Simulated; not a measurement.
# Timings for NaO3I: r²SCAN, HSE06 and more

The system is a crystal of composition NaO3I. A run at the HSE06 level (20 atoms, 4×2×4 k mesh) took 6.7 min, on 6 threads of an Intel Xeon Platinum 8375C (Ice Lake). Every run below took under ten minutes.

Cell: 20 atoms, space group Pnma, edges of 6.397, 8.076 and 5.718 Å, angles of 90°, 14.77 Å³ per atom. Single points with forces, stress, DOS, Bader charges, populations and fields on a grid, run with an electronic-structure code. Settings: no spin polarisation. Hardware for each run: 6 threads of an Intel Xeon Platinum 8375C (Ice Lake).

| Method | Basis | k mesh | Gap (eV) | Pressure (GPa) | Largest force (eV/Å) | Wall time | Notes |
| --- | --- | --- | --- | --- | --- | --- | --- |
| r²SCAN | PAW (an earlier set), 500 eV | 6×4×6 | 4.20 | 0.0 | 0.005 | 2.1 min | also bands on a path |
| HSE06 | PAW (an earlier set), 420 eV | 4×2×4 | 5.12 | −0.8 | 0.645 | 6.7 min | also bands on a path |
| PBE0 | PAW (an earlier set), 420 eV | 4×2×4 | 5.87 | −0.9 | 0.632 | 3.1 min |  |

No ratio to r²SCAN is drawn for HSE06 or PBE0, since the runs differ in settings.

Starting cell: 20 atoms, space group Pnma, edges of 6.395, 8.128 and 5.750 Å, angles of 90°, 14.94 Å³ per atom. Relaxation of cell and atoms, computed with an electronic-structure code. Settings: plane waves to 500 eV with PAW (an earlier set); a 4×4×4 k mesh; no spin polarisation. r²SCAN took 2.1 min on 6 threads of an Intel Xeon Platinum 8375C (Ice Lake). Result: relaxed volume 14.77 Å³/atom, gap 4.20 eV.

The HSE06 run was launched with `dft run input.yaml --threads 6 --pin off --max-ram 14336MiB --backend cpu --events-out ev --progress --plain --runs-dir out`.

Times are wall-clock times, each measured once on a shared host, where other jobs can slow it. The program was a development build of December 2026, and later builds may differ in speed. Gaps are read on the k mesh, which can miss the band edges. The results hold for the settings shown, and need not be converged.
